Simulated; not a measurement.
# What PBEsol and r²SCAN cost for PtTl2Sb2

The system is a crystal of composition PtTl2Sb2. A relaxation of cell and atoms at the r²SCAN+rVV10 level (5 atoms, 6×6×6 k mesh) took 2.3 min, on 2 threads of an Intel Xeon Platinum 8259CL (Cascade Lake). Every run below took under five minutes.

Starting cell: 5 atoms, space group R-3m, edges of 9.539 Å, angles of 24.8°, 26.80 Å³ per atom. Relaxation of cell and atoms, run with an electronic-structure code. Further output: fields on a grid. Settings: plane waves to 500 eV with PAW; a 6×6×6 k mesh; no spin polarisation. r²SCAN+rVV10 took 2.3 min on 2 threads of an Intel Xeon Platinum 8259CL (Cascade Lake). Result: relaxed volume 27.35 Å³/atom, no gap.

Starting cell: 5 atoms, space group R-3m, edges of 10.185 Å, angles of 23°, 28.38 Å³ per atom. Relaxation of cell and atoms, computed with an electronic-structure code. Settings: plane waves to 420 eV with PAW; a 6×6×6 k mesh; no spin polarisation. PBEsol took 52 s on 2 threads of an Intel Xeon Platinum 8259CL (Cascade Lake). Result: relaxed volume 26.80 Å³/atom, no gap.

The r²SCAN+rVV10 run was launched with `dft run input.yaml --threads 2 --pin off --max-ram 2211MiB --backend cpu --events-out ev --progress --plain --runs-dir out`.

Each time is the wall time of a single run on a shared host, where other jobs can slow it. The program was a development build of December 2026, and later builds may differ in speed. Results belong to these settings; their convergence is not shown here.
